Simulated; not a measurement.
# The cost of calculations on C3HZn

C3HZn (SMILES [C]=C=[CH][Zn]) has 5 atoms, and is taken here as neutral and with spin multiplicity 2. A run at the CCSD(T)/def2-SVP level (78 basis functions) finished in 50 s, on 1 thread of an Arm Neoverse V2.

Neighbour distances: Zn–C 2.11 Å, C–C 1.30 to 1.32 Å, C–H 1.10 Å. Single points, run with an electronic-structure code. Settings: unrestricted. Hardware for each run: 1 thread of an Arm Neoverse V2.
- MP2 (def2-TZVPP, 171 functions; 8 frozen orbitals): 1.9 min; energy −1893.04237 hartree, correlation energy −1.20793 hartree
- CCSD(T) (def2-SVP, 78 functions; 8 frozen orbitals): 50 s; energy −1892.17902 hartree, correlation energy −0.72199 hartree

No cost ratio is given, since the runs differ in settings. ⟨S²⟩ of the unrestricted determinant reaches 1.18, against 0.75 for a pure spin state.

Another geometry was used too. Neighbour distances: Zn–C 2.07 Å, C–C 1.28 to 1.31 Å, C–H 1.08 Å. Single point, run with an electronic-structure code. Settings: def2-SVP (78 functions); unrestricted; no search from other starts. r²SCAN-D4 took 5.7 s on 1 thread of an Arm Neoverse V2. Result: energy −1893.65093 hartree.

⟨S²⟩ of the unrestricted determinant reaches 0.90, against 0.75 for a pure spin state.

The CCSD(T)/def2-SVP run was launched with `dft run input.yaml --threads 1 --pin off --max-ram 2610MiB --events-out events.jsonl --progress --plain --runs-dir runs`.

Each time is the wall time of a single run on a host shared with other jobs, which makes it rough. The times of the program are those of a development build of December 2026. Unless noted, its times include a search for a lower state from other starts. Results belong to these settings; their convergence is not shown here.
